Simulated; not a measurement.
# Timings for C2HMgN: HF and r²SCAN

C2HMgN (SMILES [NH][C][C][Mg]) has 5 atoms, and is taken here as neutral and with spin multiplicity 3, which need not be its ground state. A run at the r²SCAN-D4/def2-SVP level (65 basis functions) finished in 2.7 s, on 1 thread of an Arm Neoverse V2. Every run below took under ten seconds.

Neighbour distances: Mg–C 2.12 Å, C–N 1.26 Å, C–C 1.27 Å, N–H 1.01 Å. Single points, computed with an electronic-structure code. Settings: unrestricted. Each run used 1 thread of an Arm Neoverse V2.
- r²SCAN-D4 (def2-SVP, 65 functions; no search from other starts): 2.7 s; energy −331.23921 hartree
- HF (STO-3G, 25 functions): 0.14 s; energy −326.05486 hartree

No ratio is drawn from the two times, since the runs differ in settings. ⟨S²⟩ of the unrestricted determinant reaches 2.32, against 2.00 for a pure spin state.

The r²SCAN-D4/def2-SVP run was launched with `dft run input.yaml --threads 1 --pin off --max-ram 2610MiB --events-out events.jsonl --progress --plain --runs-dir runs`.

Times are wall-clock times, each measured once on a shared host, where other jobs can slow it. The times of the program are those of a development build of December 2026. Unless noted, its times include a search for a lower state from other starts. Results belong to these settings; their convergence is not shown here.
